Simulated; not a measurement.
# What PBE and HSE06 cost for LaGa63O95

The system is a supercell of composition LaGa63O95 with a charge of +2 per cell. A run at the HSE06 level (159 atoms, 1×1×1 k mesh) finished in 91 s, on one NVIDIA H100 GPU and 4 threads of an AMD EPYC 7R13 (Zen 3). Every run below took under five minutes.

Cell: 159 atoms, edges of 12.456, 12.333 and 11.754 Å, angles of 90°, 103.7° and 90°, 11.03 Å³ per atom. Single points with forces, computed with an electronic-structure code. Settings: no spin polarisation. Each run used one NVIDIA H100 GPU and 4 threads of an AMD EPYC 7R13 (Zen 3).
- PBE (plane waves to 420 eV with PAW (an earlier set); 1×1×1 shifted mesh): 9.9 s; gap 2.51 eV, largest force 0.044 eV/Å
- r²SCAN (plane waves to 500 eV with PAW (an earlier set); 1×1×1 mesh): 12 s; gap 2.38 eV, largest force 0.376 eV/Å
- HSE06 (plane waves to 420 eV with PAW (an earlier set); 1×1×1 mesh): 91 s; gap 3.50 eV, largest force 0.369 eV/Å

No ratio to PBE is drawn for r²SCAN or HSE06, since the runs differ in settings.

Times are wall-clock times, each measured once on a host shared with other jobs, which makes it rough. Other jobs may have used the GPU too. The times of the program are those of a development build of December 2026. Gaps lie between the cell's highest filled and lowest empty level on the k mesh. Results belong to these settings; their convergence is not shown here.
